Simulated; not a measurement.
# How long does r²SCAN take for TiMnRh2?

The system is a crystal of composition TiMnRh2. A relaxation of cell and atoms at the r²SCAN level (4 atoms, 14×14×14 k mesh) finished in 5.8 min, on 1 thread of an Arm Neoverse V1. Every run below took under ten minutes.

Starting cell: 4 atoms, space group Fm-3m, edges of 4.333 Å, angles of 60°, 14.38 Å³ per atom. Relaxations of cell and atoms, computed with an electronic-structure code. Further output: populations. Settings: a 14×14×14 k mesh; spin-polarised. Hardware for each run: 1 thread of an Arm Neoverse V1.

| Method | Basis | Relaxed volume (Å³/atom) | Gap (eV) | Net moment (μB) | Wall time |
| --- | --- | --- | --- | --- | --- |
| PBE | PAW, 420 eV | 14.51 | none | 4.79 | 2.2 min |
| r²SCAN | PAW, 500 eV | 14.33 | none | 4.92 | 5.8 min |

No ratio is drawn from the two times, since the runs differ in settings.

The r²SCAN run was launched with `dft run input.yaml --threads 1 --pin off --max-ram 2560MiB --backend cpu --events-out ev --progress --plain --runs-dir out`.

Each time is the wall time of a single run on a shared host, where other jobs can slow it. The times of the program are those of a development build of December 2026. With spin, its times can include a search for a lower state. Some runs may not have reached the lowest state. Results belong to these settings; their convergence is not shown here.
